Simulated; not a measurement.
AuN2H6 at 3 levels of theory: results, times and hardware

AuN2H6 has 9 atoms, and is taken here with a charge of +1 and with spin multiplicity 3, which need not be its ground state. A run at the PBE0-D4/def2-TZVP level (138 basis functions) took 2.4 s, on 4 threads of an Arm Neoverse V1.

Neighbour distances: Au–N 2.06 Å, N–H 1.03 Å. Single points, run with an electronic-structure code. Settings: def2-TZVP (138 functions); unrestricted; no search from other starts; core potential. Each one ran with 4 threads of an Arm Neoverse V1.

Method     Energy (hartree)  Wall time  Notes
PBE-D4     −248.44712        1.7 s      started from an earlier run
r²SCAN-D4  −248.53266        3.5 s      started from an earlier run
PBE0-D4    −248.40850        2.4 s

No ratio to PBE-D4 is drawn for r²SCAN-D4 or PBE0-D4, because of different settings or a start from an earlier run.

The PBE0-D4 run was launched with:
    dft run in.yaml --threads 4 --pin off --events-out ev --progress --plain --max-ram 3916MiB

Times are wall-clock times, each measured once on a host shared with other jobs, which makes it rough. The program was a development build of December 2026, and later builds may differ in speed. Results belong to these settings; their convergence is not shown here.
